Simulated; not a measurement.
# Si2NH8S: results and run times by method

Si2NH8S (SMILES N[S+]([SiH3])[SiH3]) has 12 atoms, and is taken here with a charge of +1 and with spin multiplicity 1. A run at the r²SCAN-D4/def2-SVP level (108 basis functions) finished in 1.8 s, on 2 threads of an Arm Neoverse V2. Every run below took under ten seconds.

Neighbour distances: Si–S 2.29 Å, N–S 1.72 Å, Si–H 1.45 to 1.46 Å, N–H 1.02 Å. Single points, computed with an electronic-structure code. Hardware for each run: 2 threads of an Arm Neoverse V2.
- r²SCAN-D4 (def2-SVP, 108 functions; no search from other starts): 1.8 s; energy −1035.99348 hartree
- HF (STO-3G, 40 functions): 0.14 s; energy −1022.63638 hartree

No ratio is drawn from the two times, since the runs differ in settings.

The r²SCAN-D4/def2-SVP run was launched with `dft run input.yaml --threads 2 --pin off --max-ram 4350MiB --events-out events.jsonl --progress --plain --runs-dir runs`.

Each time is the wall time of a single run on a shared host, where other jobs can slow it. The program was a development build of December 2026, and later builds may differ in speed. Unless noted, its times include a search for a lower state from other starts. Results belong to these settings; their convergence is not shown here.
